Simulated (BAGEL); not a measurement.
How long does B3LYP take for C2H7BF?

C2H7BF (SMILES C[BH-](C)F) has 11 atoms, and is taken here with a charge of −1 and with spin multiplicity 1. A run at the B3LYP/cc-pVDZ level (91 basis functions) finished in 8.4 s in BAGEL, on 1 thread of an Arm Neoverse V2. Every run below took under ten seconds.

Neighbour distances: B–F 1.46 Å, B–C 1.65 Å, C–H 1.09 Å, B–H 1.22 Å. Single points, run with BAGEL 1.2.2. Settings: cc-pVDZ (91 functions); density fitting with qzvpp-jkfit. Hardware for each run: 1 thread of an Arm Neoverse V2.

Method  Energy (hartree)  HOMO–LUMO gap (eV)  Wall time
HF      −203.99827        14.82               1.1 s
B3LYP   −205.21124        7.74                8.4 s
PBE0    −204.97019        8.32                8.4 s

No ratio to HF is drawn for B3LYP or PBE0, because of a very short run.

The B3LYP run was launched with:
    BAGEL_NUM_THREADS=1 BAGEL job.json > job.out

Each time is the wall time of a single run on a shared host, where other jobs can slow it. Results belong to these settings; their convergence is not shown here.
